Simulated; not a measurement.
MgNb2Te4OCl10: results and run times by method

The system is a periodic cell of composition MgNb2Te4OCl10. A run at the r²SCAN level (18 atoms, 5×4×4 k mesh) needed 16 min, on 2 threads of an Intel Xeon at 2.5 GHz (Skylake/Cascade Lake).

Cell: 18 atoms, space group P1, edges of 7.159, 9.101 and 9.165 Å, angles of 82°, 87° and 77.2°, 32.03 Å³ per atom. Single points with forces, stress, populations and field gradients, computed with an electronic-structure code. Settings: a 5×4×4 k mesh; no spin polarisation. Each one ran with 2 threads of an Intel Xeon at 2.5 GHz (Skylake/Cascade Lake).

Method  Basis        Gap (eV)  Pressure (GPa)  Largest force (eV/Å)  Wall time  Notes
PBE     PAW, 420 eV  0.02      −0.5            0.344                 6.6 min
r²SCAN  PAW, 500 eV  0.03      −1.5            0.541                 16 min     also fields on a grid

No cost ratio is given, since the runs differ in settings.

The r²SCAN run was launched with:
    dft run input.yaml --threads 2 --pin off --max-ram 5120MiB --backend cpu --events-out ev --progress --plain --runs-dir out

Times are wall-clock times, each measured once on a host shared with other jobs, which makes it rough. The times of the program are those of a development build of December 2026. Gaps are read on the k mesh, which can miss the band edges. Results belong to these settings; their convergence is not shown here.
